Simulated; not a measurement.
The cost of calculations on WMoSe4

The system is a crystal of composition WMoSe4. A run at the HSE06 level (12 atoms, 4×2×4 k mesh) finished in 2.8 min, on one NVIDIA H100 GPU and 2 threads of an AMD EPYC 7R13 (Zen 3). Every run below took under five minutes.

Cell: 12 atoms, space group Pmmn, edges of 3.303, 13.117 and 5.723 Å, angles of 90°, 20.66 Å³ per atom. Single points with forces, stress and bands on a path, computed with an electronic-structure code. Settings: no spin polarisation. Hardware for each run: one NVIDIA H100 GPU and 2 threads of an AMD EPYC 7R13 (Zen 3).

Method  Basis        k mesh  Gap (eV)  Pressure (GPa)  Largest force (eV/Å)  Wall time  Notes
PBE     PAW, 420 eV  8×2×4   0.97      3.0             0.252                 22 s       also fields on a grid
r²SCAN  PAW, 500 eV  8×2×4   1.08      1.3             0.039                 11 s
HSE06   PAW, 420 eV  4×2×4   1.49      −1.5            0.333                 2.8 min
PBE0    PAW, 420 eV  4×2×4   2.15      −1.5            0.322                 3.2 min

No ratio to PBE is drawn for r²SCAN, HSE06 or PBE0, since the runs differ in settings.

Starting cell: 12 atoms, space group Pmmn, edges of 3.279, 12.759 and 5.680 Å, angles of 90°, 19.80 Å³ per atom. Relaxation of cell and atoms, computed with an electronic-structure code. Settings: plane waves to 500 eV with PAW; an 8×2×4 k mesh; no spin polarisation. r²SCAN+rVV10 took 77 s on one NVIDIA H100 GPU and 2 threads of an AMD EPYC 7R13 (Zen 3). Result: relaxed volume 20.66 Å³/atom, gap 1.06 eV.

Times are wall-clock times, each measured once on a host shared with other jobs, which makes it rough. Other jobs may have used the GPU too. The program was a development build of December 2026, and later builds may differ in speed. Gaps are read on the k mesh, which can miss the band edges. Results belong to these settings; their convergence is not shown here.
